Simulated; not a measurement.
# Timings for Si2NHF: HF and r²SCAN

Si2NHF (SMILES [N-]=[Si]=[SiH]F) has 5 atoms, and is taken here with a charge of −1 and with spin multiplicity 1. A run at the r²SCAN-D4/def2-SVPD level (99 basis functions) needed 1.2 s, on 1 thread of an Intel Xeon 6975P-C (Granite Rapids).

Neighbour distances: Si–Si 2.24 Å, Si–F 1.74 Å, Si–N 1.58 Å, Si–H 1.58 Å. Single points, run with an electronic-structure code. Each one ran with 1 thread of an Intel Xeon 6975P-C (Granite Rapids).

| Method | Basis | Energy (hartree) | HOMO–LUMO gap (eV) | Wall time | Notes |
| --- | --- | --- | --- | --- | --- |
| r²SCAN-D4 | def2-SVPD (99 functions) | −733.77252 | 2.38 | 1.2 s | no search from other starts |
| HF | STO-3G (29 functions) | −723.27230 | – | 0.10 s |  |

No ratio is drawn from the two times, since the runs differ in settings.

The r²SCAN-D4/def2-SVPD run was launched with `dft run input.yaml --threads 1 --pin off --max-ram 2610MiB --events-out events.jsonl --progress --plain --runs-dir runs`.

Times are wall-clock times, each measured once on a shared host, where other jobs can slow it. The program was a development build of December 2026, and later builds may differ in speed. Unless noted, its times include a search for a lower state from other starts. The results hold for the settings shown, and need not be converged.
